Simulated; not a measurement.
# CH4AlFO at 3 levels of theory: results, times and hardware

CH4AlFO has 8 atoms, and is taken here with a charge of +1 and with spin multiplicity 2. A run at the BHLYP-D3(BJ)-ATM/aug-cc-pVTZ level (280 basis functions) needed 22 s, on 2 threads of an AMD EPYC 9B45 (Zen 5). Every run below took under a minute.

Neighbour distances include: Al–F 1.66 Å, Al–O 1.94 Å, Al–C 1.93 Å, C–O 1.53 Å. Single points with forces, run with an electronic-structure code. Settings: unrestricted. Hardware for each run: 2 threads of an AMD EPYC 9B45 (Zen 5).
- PBEsol (cc-pVTZ-DK, 180 functions; no search from other starts): 1.2 s; energy −456.82036 hartree
- wPBEh (pcseg-2, 180 functions): 2.6 s; energy −457.50204 hartree

No ratio is drawn from the two times, since the runs differ in settings.

Another geometry was used too. Neighbour distances include: Al–F 1.88 Å, Al–O 2.09 Å, Al–C 2.08 Å, C–O 1.59 Å. The geometry need not be a minimum. Single point, run with an electronic-structure code. Settings: aug-cc-pVTZ (280 functions); unrestricted. BHLYP-D3(BJ)-ATM took 22 s on 2 threads of an AMD EPYC 9B45 (Zen 5). Result: energy −457.58304 hartree.

The BHLYP-D3(BJ)-ATM/aug-cc-pVTZ run was launched with `dft run in.yaml --threads 2 --pin off --events-out ev --progress --plain --max-ram 4352MiB`.

Times are wall-clock times, each measured once on a shared host, where other jobs can slow it. The program was a development build of December 2026, and later builds may differ in speed. Unless noted, its times include a search for a lower state from other starts. The results hold for the settings shown, and need not be converged.
